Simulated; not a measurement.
# What HF and r²SCAN cost for C6H7ClO

C6H7ClO (SMILES OC1=CCC(Cl)C=C1) has 15 atoms, and is taken here as neutral and with spin multiplicity 1. A run at the r²SCAN-D4/def2-SVP level (151 basis functions) finished in 6.0 s, on 2 threads of an Intel Xeon at 2.5 GHz (Skylake/Cascade Lake). Every run below took under ten seconds.

Neighbour distances include: C–Cl 1.82 Å, C–O 1.36 Å, C–C 1.33 to 1.52 Å, O–H 0.96 Å. Single points, computed with an electronic-structure code. Each one ran with 2 threads of an Intel Xeon at 2.5 GHz (Skylake/Cascade Lake).

| Method | Basis | Energy (hartree) | HOMO–LUMO gap (eV) | Wall time | Notes |
| --- | --- | --- | --- | --- | --- |
| r²SCAN-D4 | def2-SVP (151 functions) | −767.66838 | 3.26 | 6.0 s | no search from other starts |
| HF | STO-3G (51 functions) | −756.87872 | – | 0.99 s |  |

No ratio is drawn from the two times, since the runs differ in settings.

The r²SCAN-D4/def2-SVP run was launched with `dft run input.yaml --threads 2 --pin off --max-ram 5220MiB --events-out events.jsonl --progress --plain --runs-dir runs`.

Each time is the wall time of a single run on a host shared with other jobs, which makes it rough. The program was a development build of December 2026, and later builds may differ in speed. Unless noted, its times include a search for a lower state from other starts. The results hold for the settings shown, and need not be converged.
